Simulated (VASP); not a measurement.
Timings for MnHg: PBE and r²SCAN

The system is a crystal of composition MnHg. A run at the r²SCAN level (2 atoms, 18×18×10 k mesh) finished in 16 min in VASP, with 1 MPI rank on an AMD EPYC (Zen 5).

Cell: 2 atoms, space group P-6m2, edges of 3.147, 3.147 and 4.451 Å, angles of 90°, 90° and 120°, 19.09 Å³ per atom. Single points with forces, stress and populations, run with VASP 6.6.1. Settings: an 18×18×10 k mesh; spin-polarised.

Method  Basis                    Gap (eV)  Pressure (GPa)  Net moment (μB)  Wall time  Hardware
PBE     PAW (Hg, Mn_pv), 500 eV  none      0.4             3.95             2.3 min    1 MPI rank, Intel Xeon
r²SCAN  PAW (Hg, Mn_pv), 550 eV  none      0.5             4.15             16 min     1 MPI rank, AMD EPYC (Zen 5)

No cost ratio is given, since the runs differ in hardware and settings. The time of r²SCAN includes a first step with PBE, which took 3.5 min.

Each step of the r²SCAN run was launched with:
    mpirun -np 1 vasp_std > vasp.out

Times are wall-clock times, each measured once on a host shared with other jobs, which makes it rough. Results belong to these settings; their convergence is not shown here.
